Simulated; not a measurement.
CH3NSi2 at 2 levels of theory: results, times and hardware

CH3NSi2 has 7 atoms, and is taken here as neutral and with spin multiplicity 1. A run at the r²SCAN-D4/def2-SVP level (79 basis functions) took 1.8 s, on 1 thread of an Intel Xeon at 2.7 GHz. Every run below took under ten seconds.

Neighbour distances: Si–Si 2.30 Å, Si–C 1.87 Å, C–N 1.15 Å, Si–H 1.47 to 1.48 Å. Single points, run with an electronic-structure code. Each run used 1 thread of an Intel Xeon at 2.7 GHz.

Method     Basis                    Energy (hartree)  HOMO–LUMO gap (eV)  Wall time  Notes
r²SCAN-D4  def2-SVP (79 functions)  −673.19404        1.62                1.8 s      no search from other starts
HF         STO-3G (31 functions)    −664.03522        –                   0.33 s

No ratio is drawn from the two times, since the runs differ in settings.

The r²SCAN-D4/def2-SVP run was launched with:
    dft run input.yaml --threads 1 --pin off --max-ram 2610MiB --events-out events.jsonl --progress --plain --runs-dir runs

Times are wall-clock times, each measured once on a shared host, where other jobs can slow it. The program was a development build of December 2026, and later builds may differ in speed. Unless noted, its times include a search for a lower state from other starts. The results hold for the settings shown, and need not be converged.
